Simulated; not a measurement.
# What LDA and CCSD(T) cost for CH5PSSi

CH5PSSi (SMILES C[SiH]1PS1) has 9 atoms, and is taken here as neutral and with spin multiplicity 1. A run at the CCSD(T)/def2-TZVPP level (227 basis functions) took 1.7 min, on 2 threads of an Arm Neoverse V2. Every run below took under five minutes.

Neighbour distances include: P–S 2.18 Å, Si–S 2.10 Å, Si–P 2.21 Å, Si–C 1.86 Å. Single points, run with an electronic-structure code. Hardware for each run: 2 threads of an Arm Neoverse V2.

| Method | Basis | Energy (hartree) | Correlation energy (hartree) | HOMO–LUMO gap (eV) | Dipole (D) | Wall time | Notes |
| --- | --- | --- | --- | --- | --- | --- | --- |
| LDA | def2-TZVPP (227 functions) | −1066.06450 | – | 4.03 | – | 1.9 s |  |
| BLYP-D4 | def2-TZVPP (227 functions) | −1070.22485 | – | 4.10 | – | 3.1 s |  |
| B97M-V | def2-TZVPP (227 functions) | −1069.98766 | – | 4.72 | – | 14 s |  |
| r²SCAN-D4 | def2-TZVPP (227 functions) | −1070.14254 | – | 4.58 | 2.64 | 8.5 s | also forces |
| HSE06-D4 | def2-TZVPP (227 functions) | −1069.78949 | – | 5.40 | – | 5.5 s |  |
| PBE0-D4 | def2-TZVPP (227 functions) | −1069.81338 | – | 6.17 | – | 4.8 s |  |
| r²SCAN0-D4 | def2-TZVPP (227 functions) | −1070.12662 | – | 6.43 | – | 8.5 s |  |
| B2PLYP | def2-TZVPP (227 functions) | −1069.82815 | – | – | – | 8.0 s | 16 frozen orbitals |
| MP2 | def2-QZVPP (417 functions) | −1068.76642 | −0.66900 | – | – | 27 s | 16 frozen orbitals |
| RPA@PBE | def2-TZVPP (227 functions) | −1069.09144 | −1.07852 | – | – | 7.0 s | 16 frozen orbitals |
| CCSD(T) | def2-TZVPP (227 functions) | −1068.77045 | −0.70458 | – | – | 1.7 min | 16 frozen orbitals |

At the same numerical settings on the same kind of machine, B2PLYP/def2-TZVPP took about 4.3 times as long as LDA/def2-TZVPP, RPA@PBE/def2-TZVPP about 3.8 times and CCSD(T)/def2-TZVPP about 54 times. No ratio to LDA/def2-TZVPP is drawn for r²SCAN-D4/def2-TZVPP or MP2/def2-QZVPP, since the runs differ in settings.

The CCSD(T)/def2-TZVPP run was launched with `dft run in.yaml --threads 2 --pin off --events-out ev --progress --plain --max-ram 4352MiB`.

Each time is the wall time of a single run on a shared host, where other jobs can slow it. The times of the program are those of a development build of December 2026. Unless noted, its times include a search for a lower state from other starts. Results belong to these settings; their convergence is not shown here.
